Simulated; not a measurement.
The cost of calculations on SnGeSe2

The system is a crystal of composition SnGeSe2. A run at the HSE06 level (8 atoms, 4×4×2 k mesh) finished in 4.2 min, on 4 threads of an Arm Neoverse V2.

Cell: 8 atoms, space group Pmc2_1, edges of 3.955, 4.576 and 11.235 Å, angles of 90°, 25.41 Å³ per atom. Single points with forces, stress and bands on a path, computed with an electronic-structure code. Settings: no spin polarisation. Each one ran with 4 threads of an Arm Neoverse V2.

Method  Basis        k mesh  Gap (eV)  Pressure (GPa)  Largest force (eV/Å)  Wall time  Notes
PBE     PAW, 420 eV  6×6×2   0.78      2.1             0.237                 31 s
r²SCAN  PAW, 500 eV  6×6×2   1.05      0.9             0.031                 29 s       also fields on a grid
HSE06   PAW, 420 eV  4×4×2   1.31      0.4             0.043                 4.2 min    also fields on a grid
PBE0    PAW, 420 eV  4×4×2   1.89      0.4             0.064                 4.1 min    also fields on a grid

No ratio to PBE is drawn for r²SCAN, HSE06 or PBE0, since the runs differ in settings.

Starting cell: 8 atoms, space group Pmc2_1, edges of 3.998, 4.319 and 11.133 Å, angles of 90°, 24.03 Å³ per atom. Relaxation of cell and atoms, run with an electronic-structure code. Further output: fields on a grid. Settings: plane waves to 500 eV with PAW; a 6×6×2 k mesh; no spin polarisation. r²SCAN+rVV10 took 4.4 min on 4 threads of an Arm Neoverse V1. Result: relaxed volume 25.40 Å³/atom, gap 1.03 eV.

The HSE06 run was launched with:
    dft run input.yaml --threads 4 --pin off --max-ram 5529MiB --backend cpu --events-out ev --progress --plain --runs-dir out

Each time is the wall time of a single run on a shared host, where other jobs can slow it. The times of the program are those of a development build of December 2026. Gaps are read on the k mesh, which can miss the band edges. Results belong to these settings; their convergence is not shown here.
